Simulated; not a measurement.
# What HF and r²SCAN cost for C2H12Al2N2

C2H12Al2N2 (SMILES [CH3][AlH-]1[CH2][NH2+][AlH2-][NH2+]1) has 18 atoms, and is taken here as neutral and with spin multiplicity 1. A run at the r²SCAN-D4/def2-SVP level (152 basis functions) took 5.7 s, on 2 threads of an Intel Xeon Platinum 8259CL (Cascade Lake). Every run below took under ten seconds.

Neighbour distances include: Al–N 1.90 to 2.01 Å, Al–C 2.00 to 2.07 Å, C–N 1.50 Å, Al–H 1.55 Å. Single points, computed with an electronic-structure code. Each one ran with 2 threads of an Intel Xeon Platinum 8259CL (Cascade Lake).

| Method | Basis | Energy (hartree) | HOMO–LUMO gap (eV) | Wall time | Notes |
| --- | --- | --- | --- | --- | --- |
| r²SCAN-D4 | def2-SVP (152 functions) | −677.43000 | 6.45 | 5.7 s | no search from other starts |
| HF | STO-3G (50 functions) | −667.47999 | – | 0.75 s |  |

No ratio is drawn from the two times, since the runs differ in settings.

The r²SCAN-D4/def2-SVP run was launched with `dft run input.yaml --threads 2 --pin off --max-ram 6090MiB --events-out events.jsonl --progress --plain --runs-dir runs`.

Times are wall-clock times, each measured once on a host shared with other jobs, which makes it rough. The program was a development build of December 2026, and later builds may differ in speed. Unless noted, its times include a search for a lower state from other starts. Results belong to these settings; their convergence is not shown here.
